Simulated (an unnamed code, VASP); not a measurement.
# RhBiTe at 2 levels of theory: results, times and hardware

The system is a crystal of composition RhBiTe. A relaxation of cell and atoms at the r²SCAN+rVV10 level (6 atoms, 6×6×6 k mesh) needed 63 s in the unnamed code, on 2 threads of an AMD EPYC 9R45 (Zen 5).

Starting cell: 6 atoms, space group R-3m, edges of 9.885 Å, angles of 24.7°, 24.72 Å³ per atom. Relaxation of cell and atoms, computed with the unnamed code. Settings: plane waves to 500 eV with PAW; a 6×6×6 k mesh; no spin polarisation. r²SCAN+rVV10 took 63 s on 2 threads of an AMD EPYC 9R45 (Zen 5). Result: relaxed volume 25.25 Å³/atom, no gap.

The cell is the same as at the start above. Single point with forces and stress, computed with VASP 6.6.1. Settings: plane waves to 500 eV with PAW (Bi_d, Rh_pv, Te); a 6×6×6 k mesh; no spin polarisation; PBEsol. Result: no gap, pressure 0.0 GPa, largest force 0.013 eV/Å.

The r²SCAN+rVV10 run was launched with `dft run input.yaml --threads 2 --pin off --max-ram 2211MiB --backend cpu --events-out ev --progress --plain --runs-dir out`.

Times are wall-clock times, each measured once on a shared host, where other jobs can slow it. The times of the unnamed code are those of a development build of December 2026. The results hold for the settings shown, and need not be converged.
